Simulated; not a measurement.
# What HF and r²SCAN cost for C4H7FSSi

C4H7FSSi (SMILES FC1C2CC1S[SiH2]2) has 14 atoms, and is taken here as neutral and with spin multiplicity 1. A run at the r²SCAN-D4/def2-SVP level (141 basis functions) needed 2.7 s, on 4 threads of an Arm Neoverse V1. Every run below took under ten seconds.

Neighbour distances include: Si–S 2.15 Å, C–S 1.83 Å, Si–C 1.91 Å, C–F 1.37 Å. Single points, computed with an electronic-structure code. Hardware for each run: 4 threads of an Arm Neoverse V1.
- r²SCAN-D4 (def2-SVP, 141 functions; no search from other starts): 2.7 s; energy −943.55963 hartree
- HF (STO-3G, 50 functions): 0.22 s; energy −930.54238 hartree

No ratio is drawn from the two times, since the runs differ in settings.

The r²SCAN-D4/def2-SVP run was launched with `dft run input.yaml --threads 4 --pin off --max-ram 7830MiB --events-out events.jsonl --progress --plain --runs-dir runs`.

Times are wall-clock times, each measured once on a host shared with other jobs, which makes it rough. The times of the program are those of a development build of December 2026. Unless noted, its times include a search for a lower state from other starts. The results hold for the settings shown, and need not be converged.
